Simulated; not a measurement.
# How long does r²SCAN take for SrFe2As2?

The system is a periodic cell of composition SrFe2As2. A run at the r²SCAN level (5 atoms, 9×9×9 k mesh) needed 89 s, on 2 threads of an Intel Xeon Platinum 8488C (Sapphire Rapids). Every run below took under five minutes.

Cell: 5 atoms, edges of 6.751, 6.739 and 3.923 Å, angles of 73.3°, 72.9° and 33.8°, 18.92 Å³ per atom. Single points with forces, stress and field gradients, computed with an electronic-structure code. Settings: a 9×9×9 k mesh; spin-polarised. Each run used 2 threads of an Intel Xeon Platinum 8488C (Sapphire Rapids).
- LDA (plane waves to 420 eV with PAW; also populations): 42 s; no gap, pressure −8.5 GPa, largest force 0.280 eV/Å, net moment 0.00 μB
- PBEsol (plane waves to 340 eV with PAW with unfrozen cores): 98 s; no gap, pressure −5.3 GPa, largest force 0.001 eV/Å, net moment 0.00 μB
- r²SCAN (plane waves to 500 eV with PAW; also populations and fields on a grid): 89 s; no gap, pressure 6.5 GPa, largest force 2.332 eV/Å, net moment 4.89 μB

No ratio to LDA is drawn for r²SCAN, since the runs differ in settings.

The r²SCAN run was launched with `dft run input.yaml --threads 2 --pin off --max-ram 5120MiB --backend cpu --events-out ev --progress --plain --runs-dir out`.

Each time is the wall time of a single run on a host shared with other jobs, which makes it rough. The program was a development build of December 2026, and later builds may differ in speed. With spin, its times can include a search for a lower state. Some runs may not have reached the lowest state. Results belong to these settings; their convergence is not shown here.
